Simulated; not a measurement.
# What PBE and CCSD(T) cost for AlBSiH4

AlBSiH4 has 7 atoms, and is taken here as neutral and with spin multiplicity 1. A run at the CCSD(T)/def2-TZVPP level (171 basis functions) needed 16 s, on 2 threads of an Arm Neoverse V2. Every run below took under a minute.

Neighbour distances include: Al–Si 2.30 Å, B–Si 1.98 Å, Al–B 2.05 Å, Si–H 1.50 to 1.67 Å. Single points, computed with an electronic-structure code. Settings: def2-TZVPP (171 functions). Each one ran with 2 threads of an Arm Neoverse V2.
- PBE-D4: 1.8 s; energy −558.77991 hartree
- r²SCAN-D4: 3.9 s; energy −559.03353 hartree
- B3LYP-D4: 2.8 s; energy −559.15956 hartree
- PBE0-D4: 2.6 s; energy −558.83427 hartree, HOMO–LUMO gap 4.87 eV
- ωB97M-V: 9.0 s; energy −559.03780 hartree
- CCSD(T) (11 frozen orbitals): 16 s; energy −558.14186 hartree, correlation energy −0.37313 hartree

On like hardware and at like settings, r²SCAN-D4 took about 2.2 times as long as PBE-D4, ωB97M-V about 5.1 times and CCSD(T) about 9.1 times.

The CCSD(T) run was launched with `dft run in.yaml --threads 2 --pin off --events-out ev --progress --plain --max-ram 4352MiB`.

Times are wall-clock times, each measured once on a shared host, where other jobs can slow it. The program was a development build of December 2026, and later builds may differ in speed. Unless noted, its times include a search for a lower state from other starts. Results belong to these settings; their convergence is not shown here.
